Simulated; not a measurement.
# SiH3ClF: results and run times by method

SiH3ClF has 6 atoms, and is taken here as neutral and with spin multiplicity 2. A geometry optimisation at the B3LYP/6-31G* level (59 basis functions) finished in 19 s, on 1 thread of an Arm Neoverse V2. Every run below took under a minute.

Neighbour distances at the start: Si–F 1.61 Å, Si–H 1.48 Å. No bond of normal length joins SiH3F and Cl, which come within 2.70 Å. Geometry optimisation, computed with an electronic-structure code. Settings: 6-31G* (59 functions); unrestricted. B3LYP took 19 s on 1 thread of an Arm Neoverse V2. Result: energy −851.31972 hartree, dipole 1.80 D.

Neighbour distances at the start: Si–F 1.62 Å, Si–H 1.50 Å. No bond of normal length joins SiH3F and Cl, which come within 2.70 Å. Geometry optimisation, run with an electronic-structure code. Settings: def2-SVP (65 functions); unrestricted. PBE took 59 s on 1 thread of an Arm Neoverse V1. Result: energy −850.55135 hartree, dipole 2.09 D.

The B3LYP/6-31G* run was launched with `dft run input.yaml --threads 1 --pin off --max-ram 2048MiB --backend cpu --events-out ev --progress --plain --runs-dir out`.

Each time is the wall time of a single run on a host shared with other jobs, which makes it rough. The program was a development build of December 2026, and later builds may differ in speed. Unless noted, its times include a search for a lower state from other starts. The results hold for the settings shown, and need not be converged.
